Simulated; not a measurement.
# What HF and r²SCAN cost for C2H8NaOSi

C2H8NaOSi has 13 atoms, and is taken here with a charge of +1 and with spin multiplicity 1. A run at the r²SCAN-D4/def2-SVP level (115 basis functions) needed 3.3 s, on 2 threads of an Arm Neoverse V1.

Neighbour distances include: Si–C 1.94 Å, Na–O 2.00 Å, Na–C 2.71 to 2.88 Å, C–O 1.45 Å. Single points, computed with an electronic-structure code. Each one ran with 2 threads of an Arm Neoverse V1.

| Method | Basis | Energy (hartree) | Wall time | Notes |
| --- | --- | --- | --- | --- |
| r²SCAN-D4 | def2-SVP (115 functions) | −607.43765 | 3.3 s | no search from other starts |
| HF | STO-3G (41 functions) | −598.75759 | 0.20 s |  |

No ratio is drawn from the two times, since the runs differ in settings.

The r²SCAN-D4/def2-SVP run was launched with `dft run input.yaml --threads 2 --pin off --max-ram 4350MiB --events-out events.jsonl --progress --plain --runs-dir runs`.

Times are wall-clock times, each measured once on a shared host, where other jobs can slow it. The program was a development build of December 2026, and later builds may differ in speed. Unless noted, its times include a search for a lower state from other starts. The results hold for the settings shown, and need not be converged.
